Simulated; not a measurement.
# How long does HSE06 take for Ca31NbO32?

The system is a supercell of composition Ca31NbO32 with a charge of −1 per cell. A run at the HSE06 level (64 atoms, 1×1×1 shifted k mesh) took 59 s, on one NVIDIA GB300 GPU and 8 threads of an Arm Neoverse V2. Every run below took under a minute.

Cell: 64 atoms, edges of 9.535 Å, angles of 90°, 13.55 Å³ per atom. Single point with forces, populations and analysis of states, run with an electronic-structure code. Settings: plane waves to 420 eV with PAW; a 1×1×1 shifted k mesh; spin-polarised; symmetry off. HSE06 took 59 s on one NVIDIA GB300 GPU and 8 threads of an Arm Neoverse V2. Result: gap 0.58 eV, largest force 0.484 eV/Å, net moment 2.00 μB.

At one k point in this cell, the results of HSE06 may be off.

Starting cell: 64 atoms, edges of 9.535 Å, angles of 90°, 13.55 Å³ per atom. Its atoms' positions may differ from those above. Relaxation of the atoms, computed with an electronic-structure code. Further output: populations. Settings: plane waves to 420 eV with PAW; a 1×1×1 shifted k mesh; no spin polarisation; symmetry off. PBEsol took 6.0 s on one NVIDIA GB300 GPU and 8 threads of an Arm Neoverse V2. Result: no gap.

The HSE06 run was launched with `dft run in.yaml --threads 8 --pin off --max-ram 118750MiB --runs-dir r --events-out ev --progress --plain --backend cuda --devices 0,`.

Each time is the wall time of a single run on a shared host, where other jobs can slow it. Other jobs may have used the GPU too. The program was a development build of December 2026, and later builds may differ in speed. With spin, its times can include a search for a lower state. Gaps lie between the cell's highest filled and lowest empty level on the k mesh. The 1×1×1 mesh is coarse, and a denser one would cost more. The results hold for the settings shown, and need not be converged.
